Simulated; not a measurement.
# Timings for Si4Se4: PBE, PBE0 and more

Si4Se4 has 8 atoms, and is taken here as neutral and with spin multiplicity 1. A run at the PBE0-D4/def2-TZVP level (340 basis functions) finished in 53 s, on 4 threads of an Arm Neoverse N1. Every run below took under a minute.

Neighbour distances: Si–Se 2.27 to 2.67 Å, Si–Si 2.50 Å. Single points, computed with an electronic-structure code. Settings: def2-TZVP (340 functions); no search from other starts. Each one ran with 4 threads of an Arm Neoverse N1.

| Method | Energy (hartree) | HOMO–LUMO gap (eV) | Wall time | Notes |
| --- | --- | --- | --- | --- |
| PBE-D4 | −10762.43603 | 0.82 | 17 s | started from an earlier run |
| r²SCAN-D4 | −10764.26052 | 0.89 | 38 s | started from an earlier run |
| PBE0-D4 | −10762.81550 | 1.97 | 53 s |  |

No ratio to PBE-D4 is drawn for r²SCAN-D4 or PBE0-D4, because of different settings or a start from an earlier run.

The PBE0-D4 run was launched with `dft run in.yaml --threads 4 --pin off --events-out ev --progress --plain --max-ram 6963MiB`.

Each time is the wall time of a single run on a shared host, where other jobs can slow it. The times of the program are those of a development build of December 2026. Results belong to these settings; their convergence is not shown here.
